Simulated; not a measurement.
# What HF and r²SCAN cost for C2H6KSi

C2H6KSi (SMILES [SiH2]C[CH2][K]) has 10 atoms, and is taken here as neutral and with spin multiplicity 2. A run at the r²SCAN-D4/def2-SVP level (100 basis functions) needed 5.1 s, on 2 threads of an Arm Neoverse V1. Every run below took under ten seconds.

Neighbour distances include: K–C 2.86 Å, Si–C 1.91 Å, C–C 1.48 Å, Si–H 1.47 Å. Single points, run with an electronic-structure code. Settings: unrestricted. Each one ran with 2 threads of an Arm Neoverse V1.
- r²SCAN-D4 (def2-SVP, 100 functions; no search from other starts): 5.1 s; energy −968.80962 hartree
- HF (STO-3G, 38 functions): 0.54 s; energy −956.89146 hartree

No cost ratio is given, since the runs differ in settings. ⟨S²⟩ of the unrestricted determinant reaches 1.45, against 0.75 for a pure spin state.

The r²SCAN-D4/def2-SVP run was launched with `dft run input.yaml --threads 2 --pin off --max-ram 4350MiB --events-out events.jsonl --progress --plain --runs-dir runs`.

Each time is the wall time of a single run on a shared host, where other jobs can slow it. The times of the program are those of a development build of December 2026. Unless noted, its times include a search for a lower state from other starts. The results hold for the settings shown, and need not be converged.
